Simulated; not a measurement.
# What MP2 and CCSD(T) cost for C2H5In

C2H5In (SMILES C[CH-][InH]) has 8 atoms, and is taken here with a charge of −1 and with spin multiplicity 2. A run at the CCSD(T)/def2-SVPD level (112 basis functions) took 71 s, on 2 threads of an Intel Xeon at 2.5 GHz (Skylake/Cascade Lake). Every run below took under five minutes.

Neighbour distances: In–C 2.25 Å, C–C 1.50 Å, In–H 1.89 Å, C–H 1.10 to 1.11 Å. Single points, run with an electronic-structure code. Settings: unrestricted; core potential. Hardware for each run: 2 threads of an Intel Xeon at 2.5 GHz (Skylake/Cascade Lake).
- MP2 (def2-TZVPPD, 215 functions; 6 frozen orbitals): 40 s; energy −268.43326 hartree, correlation energy −0.61838 hartree
- CCSD(T) (def2-SVPD, 112 functions; 6 frozen orbitals): 71 s; energy −268.16430 hartree, correlation energy −0.43990 hartree

No cost ratio is given, since the runs differ in settings. ⟨S²⟩ of the unrestricted determinant reaches 1.08, against 0.75 for a pure spin state.

The CCSD(T)/def2-SVPD run was launched with `dft run input.yaml --threads 2 --pin off --max-ram 4350MiB --events-out events.jsonl --progress --plain --runs-dir runs`.

Times are wall-clock times, each measured once on a host shared with other jobs, which makes it rough. The times of the program are those of a development build of December 2026. Unless noted, its times include a search for a lower state from other starts. The results hold for the settings shown, and need not be converged.
